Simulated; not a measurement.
# How long does CCSD(T) take for SiH3SO?

SiH3SO has 6 atoms, and is taken here as neutral and with spin multiplicity 2. A run at the CCSD(T)/def2-TZVPP level (157 basis functions) finished in 52 s, on 2 threads of an Arm Neoverse V2. Every run below took under a minute.

Neighbour distances: Si–S 2.13 Å, S–O 1.67 Å, Si–H 1.49 Å, O–H 0.96 Å. Single points, computed with an electronic-structure code. Settings: def2-TZVPP (157 functions); unrestricted. Hardware for each run: 2 threads of an Arm Neoverse V2.

| Method | Energy (hartree) | Correlation energy (hartree) | Wall time | Notes |
| --- | --- | --- | --- | --- |
| PBE-D4 | −764.31971 | – | 1.9 s |  |
| r²SCAN-D4 | −764.62337 | – | 4.1 s |  |
| B3LYP-D4 | −764.75950 | – | 2.9 s |  |
| PBE0-D4 | −764.37430 | – | 3.0 s |  |
| ωB97M-V | −764.63845 | – | 9.0 s |  |
| CCSD(T) | −763.65786 | −0.57835 | 52 s | 11 frozen orbitals |

No ratio to PBE-D4 is drawn for the higher levels, because of different settings or searches for a lower state.

The CCSD(T) run was launched with `dft run in.yaml --threads 2 --pin off --events-out ev --progress --plain --max-ram 4352MiB`.

Each time is the wall time of a single run on a host shared with other jobs, which makes it rough. The program was a development build of December 2026, and later builds may differ in speed. Unless noted, its times include a search for a lower state from other starts. The results hold for the settings shown, and need not be converged.
